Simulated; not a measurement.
# C2H4BN: results and run times by method

C2H4BN has 8 atoms, and is taken here as neutral and with spin multiplicity 1. A run at the CCSD(T)/def2-TZVPP level (180 basis functions) took 39 s, on 2 threads of an Arm Neoverse V1. Every run below took under a minute.

Neighbour distances include: C–N 1.17 Å, B–C 1.45 to 1.50 Å, N–H 1.00 Å, C–H 1.09 Å. Single points, computed with an electronic-structure code. Hardware for each run: 2 threads of an Arm Neoverse V1.

| Method | Basis | Energy (hartree) | Correlation energy (hartree) | HOMO–LUMO gap (eV) | Dipole (D) | Wall time | Notes |
| --- | --- | --- | --- | --- | --- | --- | --- |
| LDA | def2-TZVPP (180 functions) | −156.74630 | – | 2.68 | – | 1.0 s |  |
| revPBE-D4 | def2-TZVPP (180 functions) | −158.18626 | – | 2.68 | – | 1.6 s |  |
| B97M-V | def2-TZVPP (180 functions) | −158.21451 | – | 2.92 | – | 7.0 s |  |
| r²SCAN-D4 | def2-TZVPP (180 functions) | −158.11466 | – | 2.94 | 3.64 | 4.2 s | also forces |
| BHLYP-D4 | def2-TZVPP (180 functions) | −158.11364 | – | 6.04 | – | 2.4 s |  |
| HSE06-D4 | def2-TZVPP (180 functions) | −158.00191 | – | 3.61 | – | 2.4 s |  |
| PBE0-D4 | def2-TZVPP (180 functions) | −158.01098 | – | 4.37 | – | 2.1 s |  |
| B2PLYP | def2-TZVPP (180 functions) | −158.07103 | – | – | – | 4.4 s | 4 frozen orbitals |
| MP2 | def2-QZVPP (348 functions) | −157.84566 | −0.66291 | – | – | 18 s | 4 frozen orbitals |
| RPA@PBE | def2-TZVPP (180 functions) | −158.15587 | −1.02230 | – | – | 6.5 s | 4 frozen orbitals |
| CCSD(T) | def2-TZVPP (180 functions) | −157.85579 | −0.68010 | – | – | 39 s | 4 frozen orbitals |

On like hardware and at like settings, B2PLYP/def2-TZVPP took about 4.4 times as long as LDA/def2-TZVPP, RPA@PBE/def2-TZVPP about 6.5 times and CCSD(T)/def2-TZVPP about 39 times. No ratio to LDA/def2-TZVPP is drawn for r²SCAN-D4/def2-TZVPP or MP2/def2-QZVPP, since the runs differ in settings.

Neighbour distances at the start include: C–N 1.20 Å, B–C 1.47 to 1.51 Å, N–H 1.02 Å, C–H 1.10 Å. Geometry optimisations, computed with an electronic-structure code.

| Method | Basis | Energy (hartree) | Dipole (D) | Wall time | Hardware |
| --- | --- | --- | --- | --- | --- |
| PBE-D4 | def2-SVP (76 functions) | −157.82693 | 3.50 | 5.1 s | 1 thread, Intel Xeon 6975P-C (Granite Rapids) |
| r²SCAN-D4 | def2-SVP (76 functions) | −157.93134 | 3.58 | 14 s | 1 thread, Intel Xeon 6975P-C (Granite Rapids) |
| PBE0-D4 | def2-TZVP (148 functions) | −158.00922 | 3.78 | 29 s | 2 threads, Arm Neoverse V1 |

No ratio to PBE-D4/def2-SVP is drawn for r²SCAN-D4/def2-SVP or PBE0-D4/def2-TZVP, because of different hardware or settings or possibly different numbers of steps.

The CCSD(T)/def2-TZVPP run was launched with `dft run in.yaml --threads 2 --pin off --events-out ev --progress --plain --max-ram 4352MiB`.

Times are wall-clock times, each measured once on a host shared with other jobs, which makes it rough. The times of the program are those of a development build of December 2026. Unless noted, its times include a search for a lower state from other starts. The results hold for the settings shown, and need not be converged.
